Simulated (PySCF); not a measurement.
# C7H4F2O at 3 levels of theory: results, times and hardware

C7H4F2O (SMILES C=C1C=CC(=O)C(F)=C1F) has 14 atoms, and is taken here as neutral and with spin multiplicity 1. An NMR calculation at the PBE0/pcSseg-1 level (190 basis functions) took 37 s in PySCF, on 1 thread of an Arm Neoverse V2.

Neighbour distances: C–F 1.34 Å, C–O 1.21 Å, C–C 1.34 to 1.48 Å, C–H 1.08 Å. NMR calculations with field gradients, run with PySCF 2.14.0 (with in-house routines). Settings: density fitting.
- revPBE (6-311G**, 204 functions; also a triplet excitation): 54 s on 1 thread of an Arm Neoverse V1; mean C shielding 42.7 ppm, mean H shielding 25.73 ppm, HOMO–LUMO gap 2.27 eV
- PBE0 (pcSseg-1, 190 functions; also a triplet excitation and fields on a grid): 37 s on 1 thread of an Arm Neoverse V2; mean C shielding 37.1 ppm, mean H shielding 25.07 ppm, HOMO–LUMO gap 4.42 eV
- ωB97X-D (MINI, 54 functions): 7.7 s on 1 thread of an Arm Neoverse V1; mean C shielding 109.4 ppm, mean H shielding 23.05 ppm, HOMO–LUMO gap 7.40 eV

No ratio to revPBE/6-311G** is drawn for PBE0/pcSseg-1 or ωB97X-D/MINI, since the runs differ in hardware or settings.

Each time is the wall time of a single run on a shared host, where other jobs can slow it. The results hold for the settings shown, and need not be converged.
